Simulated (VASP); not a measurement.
How long does HSE06 take for PbSe2?

The system is a periodic cell of composition PbSe2. A run at the HSE06 level (6 atoms, 3×2×2 k mesh) needed 21 min in VASP, with 1 MPI rank on an AMD EPYC (Zen 5).

Cell: 6 atoms, space group P1, edges of 6.005, 6.042 and 5.894 Å, angles of 98.3°, 115.3° and 114.8°, 26.89 Å³ per atom. Single points with forces and stress, run with VASP 6.6.1. Settings: a 3×2×2 k mesh; no spin polarisation.

Method  Basis                   Gap (eV)  Pressure (GPa)  Largest force (eV/Å)  Wall time  Hardware                                                 Notes
PBE     PAW (Pb_d, Se), 520 eV  0.07      3.3             1.756                 63 s       1 MPI rank, Intel Xeon                                   also fields on a grid
r²SCAN  PAW (Pb_d, Se), 550 eV  0.40      2.1             1.517                 3.7 min    1 MPI rank, Intel Xeon Platinum 8481C (Sapphire Rapids)  also fields on a grid
HSE06   PAW (Pb_d, Se), 400 eV  0.68      1.5             1.422                 21 min     1 MPI rank, AMD EPYC (Zen 5)

No ratio to PBE is drawn for r²SCAN or HSE06, since the runs differ in hardware and settings. The forces show that the atoms are well away from equilibrium. The times of r²SCAN and HSE06 include a first step with PBE, which took 51 s and 24 s.

Each step of the HSE06 run was launched with:
    mpirun -np 1 vasp_std > vasp.out

Each time is the wall time of a single run on a host shared with other jobs, which makes it rough. Gaps are read on the k mesh, which can miss the band edges. Results belong to these settings; their convergence is not shown here.
